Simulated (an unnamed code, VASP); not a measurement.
# Timings for Li64S33: HSE06 and more

The system is a supercell of composition Li64S33. A run at the HSE06 level (97 atoms, 1×1×1 shifted k mesh) needed 29 s in the unnamed code, on one NVIDIA GB300 GPU and 8 threads of an Arm Neoverse V2.

Cell: 97 atoms, edges of 11.314 Å, angles of 90°, 14.93 Å³ per atom. Single points with forces, populations and analysis of states, run with the unnamed code. Settings: a 1×1×1 shifted k mesh; no spin polarisation; symmetry off. Hardware for each run: one NVIDIA GB300 GPU and 8 threads of an Arm Neoverse V2.
- r²SCAN (plane waves to 500 eV with PAW): 8.0 s; gap 3.36 eV, largest force 0.219 eV/Å
- HSE06 (plane waves to 420 eV with PAW): 29 s; gap 4.11 eV, largest force 0.337 eV/Å

No cost ratio is given, since the runs differ in settings.

Cell: 97 atoms, edges of 11.314 Å, angles of 90°, 14.93 Å³ per atom. Its atoms' positions may differ from those above. Single point with forces, stress and fields on a grid, run with VASP 6.6.1. Settings: plane waves to 650 eV with PAW (Li_sv, S); a 1×1×1 shifted k mesh; no spin polarisation; symmetry off. PBEsol result: gap 2.86 eV, pressure 0.9 GPa, largest force 0.114 eV/Å.

The HSE06 run was launched with `dft run in.yaml --threads 8 --pin off --max-ram 118750MiB --runs-dir r --events-out ev --progress --plain --backend cuda --devices 0,`.

Each time is the wall time of a single run on a shared host, where other jobs can slow it. Other jobs may have used the GPU too. The unnamed code was a development build of December 2026, and later builds may differ in speed. Gaps lie between the cell's highest filled and lowest empty level on the k mesh. Results belong to these settings; their convergence is not shown here.
